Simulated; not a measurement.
# W32S63: results and run times by method

The system is a supercell of composition W32S63 with a charge of +2 per cell. A run at the HSE06 level (95 atoms, 1×1×1 shifted k mesh) finished in 40 s, on one NVIDIA H100 GPU and 4 threads of an AMD EPYC 7R13 (Zen 3). Every run below took under a minute.

Cell: 95 atoms, edges of 12.508, 12.508 and 12.165 Å, angles of 90°, 90° and 120°, 17.35 Å³ per atom. Single points with forces, run with an electronic-structure code. Settings: a 1×1×1 shifted k mesh; no spin polarisation. Hardware for each run: one NVIDIA H100 GPU and 4 threads of an AMD EPYC 7R13 (Zen 3).
- r²SCAN (plane waves to 500 eV with PAW (an earlier set)): 5.0 s; gap 0.26 eV, largest force 0.314 eV/Å
- HSE06 (plane waves to 420 eV with PAW (an earlier set)): 40 s; gap 0.57 eV, largest force 0.558 eV/Å

No ratio is drawn from the two times, since the runs differ in settings.

Each time is the wall time of a single run on a shared host, where other jobs can slow it. Other jobs may have used the GPU too. The times of the program are those of a development build of December 2026. Gaps lie between the cell's highest filled and lowest empty level on the k mesh. Results belong to these settings; their convergence is not shown here.
